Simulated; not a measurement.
# Timings for Mg9BiSb5: PBEsol, HSE06 and more

The system is a crystal of composition Mg9BiSb5. A run at the HSE06 level (15 atoms, 2×3×3 k mesh) finished in 2.6 min, on 4 threads of an Arm Neoverse V2.

Cell: 15 atoms, space group P31m, edges of 7.212, 7.911 and 7.911 Å, angles of 120°, 90° and 90°, 26.06 Å³ per atom. Single points with bands on a path, run with an electronic-structure code. Settings: no spin polarisation. Each one ran with 4 threads of an Arm Neoverse V2.

| Method | Basis | k mesh | Gap (eV) | Pressure (GPa) | Largest force (eV/Å) | Wall time | Notes |
| --- | --- | --- | --- | --- | --- | --- | --- |
| PBEsol | PAW, 420 eV | 2×3×3 | 0.21 | 0.0 | 0.019 | 8.8 s | also forces and stress |
| r²SCAN | PAW, 500 eV | 6×6×6 | 0.55 | 0.6 | 0.201 | 91 s | also forces and stress |
| HSE06 | PAW, 420 eV | 2×3×3 | 0.62 | – | – | 2.6 min |  |

No ratio to PBEsol is drawn for r²SCAN or HSE06, since the runs differ in settings. The gap is 0.41 eV wider with HSE06 than with PBEsol.

The HSE06 run was launched with `dft run input.yaml --threads 4 --pin off --max-ram 10240MiB --backend cpu --events-out ev --progress --plain --runs-dir out`.

Times are wall-clock times, each measured once on a shared host, where other jobs can slow it. The times of the program are those of a development build of December 2026. Gaps are read on the k mesh, which can miss the band edges. The results hold for the settings shown, and need not be converged.
